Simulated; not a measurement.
How long does CCSD(T) take for C4H4Sn?

C4H4Sn (SMILES [CH][C][CH+][CH+][SnH-2]) has 9 atoms, and is taken here as neutral and with spin multiplicity 1. A run at the CCSD(T)/def2-SVP level (102 basis functions) needed 13 s, on 2 threads of an AMD EPYC 7R43 (Zen 3). Every run below took under a minute.

Neighbour distances: Sn–C 2.18 Å, C–C 1.22 to 1.42 Å, Sn–H 1.79 Å, C–H 1.07 to 1.10 Å. Single points, computed with an electronic-structure code. Settings: core potential. Each one ran with 2 threads of an AMD EPYC 7R43 (Zen 3).

Method   Basis                       Energy (hartree)  Correlation energy (hartree)  Wall time  Notes
MP2      def2-TZVPP (230 functions)  −368.01716        −0.92717                      10 s       8 frozen orbitals
CCSD(T)  def2-SVP (102 functions)    −367.58609        −0.67535                      13 s       8 frozen orbitals

No cost ratio is given, since the runs differ in settings.

Another geometry was used too. Neighbour distances: Sn–C 2.22 Å, C–C 1.20 to 1.41 Å, Sn–H 1.82 Å, C–H 1.05 to 1.09 Å. Single point, run with an electronic-structure code. Settings: def2-SVP (102 functions); no search from other starts; core potential. r²SCAN-D4 took 2.5 s on 2 threads of an AMD EPYC 7R43 (Zen 3). Result: energy −368.86449 hartree, HOMO–LUMO gap 2.19 eV.

The CCSD(T)/def2-SVP run was launched with:
    dft run input.yaml --threads 2 --pin off --max-ram 5220MiB --events-out events.jsonl --progress --plain --runs-dir runs

Times are wall-clock times, each measured once on a host shared with other jobs, which makes it rough. The program was a development build of December 2026, and later builds may differ in speed. Unless noted, its times include a search for a lower state from other starts. The results hold for the settings shown, and need not be converged.
